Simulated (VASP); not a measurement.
# MoInSe3 at 2 levels of theory: results, times and hardware

The system is a crystal of composition MoInSe3. A run at the r²SCAN level (5 atoms, 6×6×6 k mesh) took 22 min in VASP, with 1 MPI rank on an Intel Xeon.

Cell: 5 atoms, space group P4mm, edges of 4.786, 4.786 and 6.222 Å, angles of 90°, 28.50 Å³ per atom. Single points with forces, stress and populations, computed with VASP 6.6.1. Settings: a 6×6×6 k mesh; spin-polarised.

| Method | Basis | Gap (eV) | Pressure (GPa) | Largest force (eV/Å) | Net moment (μB) | Wall time | Hardware |
| --- | --- | --- | --- | --- | --- | --- | --- |
| PBE | PAW (In_d, Mo_sv, Se), 500 eV | none | 0.1 | 0.017 | 0.85 | 4.0 min | 1 MPI rank, AMD EPYC (Zen 5) |
| r²SCAN | PAW (In_d, Mo_sv, Se), 550 eV | none | −0.6 | 0.370 | 1.09 | 22 min | 1 MPI rank, Intel Xeon |

No ratio is drawn from the two times, since the runs differ in hardware and settings. The time of r²SCAN includes a first step with PBE, which took 6.5 min.

Each step of the r²SCAN run was launched with `mpirun -np 1 vasp_std > vasp.out`.

Each time is the wall time of a single run on a shared host, where other jobs can slow it. Results belong to these settings; their convergence is not shown here.
